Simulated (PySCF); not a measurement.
# The cost of calculations on BeH4SO

BeH4SO has 7 atoms, and is taken here with a charge of +2 and with spin multiplicity 1. An NMR calculation at the PBE0/pcSseg-2 level (156 basis functions) took 22 s in PySCF, on 1 thread of an Intel Xeon Platinum 8175M (Skylake). Every run below took under a minute.

Neighbour distances: Be–S 2.04 Å, Be–O 1.55 Å, S–H 1.37 Å, O–H 0.98 Å. TDDFT calculation with polarisability, computed with PySCF 2.14.0 (with in-house routines). Settings: def2-SVPD (94 functions); density fitting. CAM-B3LYP (6 singlets and 2 triplets) took 10 s on 1 thread of an Intel Xeon Platinum 8175M (Skylake). Result: lowest singlet excitation 7.44 eV, HOMO–LUMO gap 11.28 eV.

The geometry is the same as above. NMR calculation with field gradients, run with PySCF 2.14.0 (with in-house routines). Settings: pcSseg-2 (156 functions); density fitting. PBE0 took 22 s on 1 thread of an Intel Xeon Platinum 8175M (Skylake). Result: mean H shielding 24.51 ppm, HOMO–LUMO gap 9.03 eV.

Each time is the wall time of a single run on a shared host, where other jobs can slow it. Results belong to these settings; their convergence is not shown here.
